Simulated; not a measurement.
# The cost of calculations on BaClF

The system is a crystal of composition BaClF. A run at the r²SCAN level (6 atoms, 6×6×4 k mesh) took 95 s, on 2 threads of an Intel Xeon at 2.5 GHz (Skylake/Cascade Lake). Every run below took under five minutes.

Cell: 6 atoms, space group P4/nmm, edges of 4.418, 4.418 and 7.281 Å, angles of 90°, 23.69 Å³ per atom. Single points with forces and stress, computed with an electronic-structure code. Settings: no spin polarisation.

| Method | Basis | k mesh | Gap (eV) | Pressure (GPa) | Largest force (eV/Å) | Wall time | Hardware | Notes |
| --- | --- | --- | --- | --- | --- | --- | --- | --- |
| PBE | PAW, 420 eV | 4×4×4 | 5.43 | 0.5 | 0.042 | 15 s | 1 thread, Intel Xeon at 2.5 GHz (Skylake/Cascade Lake) |  |
| r²SCAN | PAW, 500 eV | 6×6×4 | 5.94 | −0.6 | 0.106 | 95 s | 2 threads, Intel Xeon at 2.5 GHz (Skylake/Cascade Lake) | also bands on a path, DOS, Bader charges, populations, fields on a grid and field gradients |

No cost ratio is given, since the runs differ in hardware and settings. A busy host probably lengthened the run of PBE.

The r²SCAN run was launched with `dft run input.yaml --threads 2 --pin off --max-ram 6144MiB --backend cpu --events-out ev --progress --plain --runs-dir out`.

Each time is the wall time of a single run on a host shared with other jobs, which makes it rough. The times of the program are those of a development build of December 2026. Gaps are read on the k mesh, which can miss the band edges. Results belong to these settings; their convergence is not shown here.
